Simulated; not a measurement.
# SiH2O2 at 10 levels of theory: results, times and hardware

SiH2O2 has 5 atoms, and is taken here with a charge of +1 and with spin multiplicity 2. A run at the CCSDT(Q)/cc-pVDZ level (56 basis functions) finished in 49 s, on one NVIDIA H100 GPU and 2 threads of an AMD EPYC 7R13 (Zen 3). Every run below took under five minutes.

Neighbour distances: Si–O 1.65 Å, Si–H 1.49 Å. Single points, computed with an electronic-structure code. Settings: cc-pVDZ (56 functions); unrestricted.

| Method | Energy (hartree) | Correlation energy (hartree) | Wall time | Hardware | Notes |
| --- | --- | --- | --- | --- | --- |
| PBE | −440.31438 | – | 24 s | 1 thread, AMD EPYC 7R13 (Zen 3) |  |
| r²SCAN | −440.51976 | – | 50 s | 1 thread, AMD EPYC 7R13 (Zen 3) |  |
| HF | −439.37812 | – | 4.0 s | 1 thread, AMD EPYC 7R13 (Zen 3) |  |
| B3LYP | −440.62897 | – | 17 s | 1 thread, AMD EPYC 7R13 (Zen 3) |  |
| PBE0 | −440.32598 | – | 15 s | 1 thread, AMD EPYC 7R13 (Zen 3) |  |
| ωB97M-V | −440.53656 | – | 44 s | 1 thread, AMD EPYC 7R13 (Zen 3) |  |
| B2PLYP | −440.35101 | – | 12 s | 1 thread, AMD EPYC 7R13 (Zen 3) | 7 frozen orbitals |
| RPA@PBE | −439.99329 | −0.75477 | 33 s | 1 thread, AMD EPYC 7R13 (Zen 3) | 7 frozen orbitals |
| CCSD(T) | −439.78070 | −0.40258 | 64 s | 1 thread, AMD EPYC 7R13 (Zen 3) | 7 frozen orbitals |
| CCSDT(Q) | −439.78766 | −0.40954 | 49 s | 1 × NVIDIA H100 + 2 threads, AMD EPYC 7R13 (Zen 3) | 7 frozen orbitals |

No ratio to PBE is drawn for the higher levels, because of different hardware or searches for a lower state. ⟨S²⟩ of the unrestricted determinant reaches 1.77, against 0.75 for a pure spin state. CCSDT(Q) lies 6.96 millihartree below CCSD(T). The T1 diagnostic reaches 0.076, so coupled cluster is less dependable here than usual.

The CCSDT(Q) run was launched with `dft run in.yaml --threads 2 --pin off --events-out ev --progress --plain --max-ram 24576MiB --backend cuda --devices 0, --max-vram 18GiB`.

Each time is the wall time of a single run on a shared host, where other jobs can slow it. Other jobs may have used the GPU too. The program was a development build of December 2026, and later builds may differ in speed. Unless noted, its times include a search for a lower state from other starts. The results hold for the settings shown, and need not be converged.
